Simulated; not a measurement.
What HF and r²SCAN cost for GeSiCl2

GeSiCl2 has 4 atoms, and is taken here as neutral and with spin multiplicity 1. A run at the r²SCAN-D4/def2-SVP level (86 basis functions) took 5.1 s, on 1 thread of an AMD EPYC (Zen 3). Every run below took under ten seconds.

Neighbour distances: Ge–Cl 2.23 to 2.51 Å, Ge–Si 2.48 Å, Si–Cl 2.32 Å. Single points, computed with an electronic-structure code. Each run used 1 thread of an AMD EPYC (Zen 3).

Method     Basis                    Energy (hartree)  HOMO–LUMO gap (eV)  Wall time  Notes
r²SCAN-D4  def2-SVP (86 functions)  −3286.19812       1.17                5.1 s      no search from other starts
HF         STO-3G (45 functions)    −3246.55178       –                   1.2 s

No cost ratio is given, since the runs differ in settings.

The r²SCAN-D4/def2-SVP run was launched with:
    dft run input.yaml --threads 1 --pin off --max-ram 2610MiB --events-out events.jsonl --progress --plain --runs-dir runs

Times are wall-clock times, each measured once on a shared host, where other jobs can slow it. The times of the program are those of a development build of December 2026. Unless noted, its times include a search for a lower state from other starts. The results hold for the settings shown, and need not be converged.
